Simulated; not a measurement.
# How long does CCSD(T) take for GaSi2PH6?

GaSi2PH6 (SMILES [SiH2]1P[SiH2][GaH]1) has 10 atoms, and is taken here as neutral and with spin multiplicity 1. A run at the CCSD(T)/def2-SVP level (116 basis functions) needed 12 s, on 2 threads of an Arm Neoverse V2.

Neighbour distances include: Ga–Si 2.43 Å, Si–P 2.29 Å, Ga–H 1.57 Å, P–H 1.43 Å. Single points, computed with an electronic-structure code. Each run used 2 threads of an Arm Neoverse V2.

| Method | Basis | Energy (hartree) | Correlation energy (hartree) | Wall time | Notes |
| --- | --- | --- | --- | --- | --- |
| MP2 | def2-TZVPP (258 functions) | −2845.99096 | −0.62508 | 11 s | 24 frozen orbitals |
| CCSD(T) | def2-SVP (116 functions) | −2845.39148 | −0.59603 | 12 s | 24 frozen orbitals |

No ratio is drawn from the two times, since the runs differ in settings.

Another geometry was used too. Neighbour distances include: Ga–Si 2.46 Å, Si–P 2.28 Å, Ga–H 1.70 Å, P–H 1.37 Å. Single point, run with an electronic-structure code. Settings: def2-SVP (116 functions); no search from other starts. r²SCAN-D4 took 3.3 s on 2 threads of an Arm Neoverse V2. Result: energy −2848.15750 hartree, HOMO–LUMO gap 2.46 eV.

The CCSD(T)/def2-SVP run was launched with `dft run input.yaml --threads 2 --pin off --max-ram 4350MiB --events-out events.jsonl --progress --plain --runs-dir runs`.

Times are wall-clock times, each measured once on a host shared with other jobs, which makes it rough. The program was a development build of December 2026, and later builds may differ in speed. Unless noted, its times include a search for a lower state from other starts. The results hold for the settings shown, and need not be converged.
